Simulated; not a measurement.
# What ωB97 and LC-ωPBE cost for CH5ClGeOSi

CH5ClGeOSi has 10 atoms, and is taken here with a charge of −1 and with spin multiplicity 2. A run at the LC-ωPBE/cc-pVTZ-DK level (241 basis functions) took 35 s, on 4 threads of an Arm Neoverse V2.

Neighbour distances include: Ge–Cl 2.20 Å, Ge–Si 2.42 Å, Ge–O 1.80 Å, Ge–C 1.86 Å. The geometry need not be a minimum. Single point with forces, run with an electronic-structure code. Settings: 6-31G (81 functions); unrestricted. ωB97 took 28 s on 4 threads of an Arm Neoverse V2. Result: energy −2942.64082 hartree.

Another geometry was used too. Neighbour distances include: Ge–Cl 2.09 Å, Ge–Si 2.44 Å, Ge–O 1.90 Å, Ge–C 1.78 Å. The geometry need not be a minimum. Single point, computed with an electronic-structure code. Settings: cc-pVTZ-DK (241 functions); unrestricted. LC-ωPBE took 35 s on 4 threads of an Arm Neoverse V2. Result: energy −2966.43073 hartree.

The LC-ωPBE/cc-pVTZ-DK run was launched with `dft run in.yaml --threads 4 --pin off --events-out ev --progress --plain --max-ram 10444MiB`.

Times are wall-clock times, each measured once on a shared host, where other jobs can slow it. The program was a development build of December 2026, and later builds may differ in speed. Unless noted, its times include a search for a lower state from other starts. The results hold for the settings shown, and need not be converged.
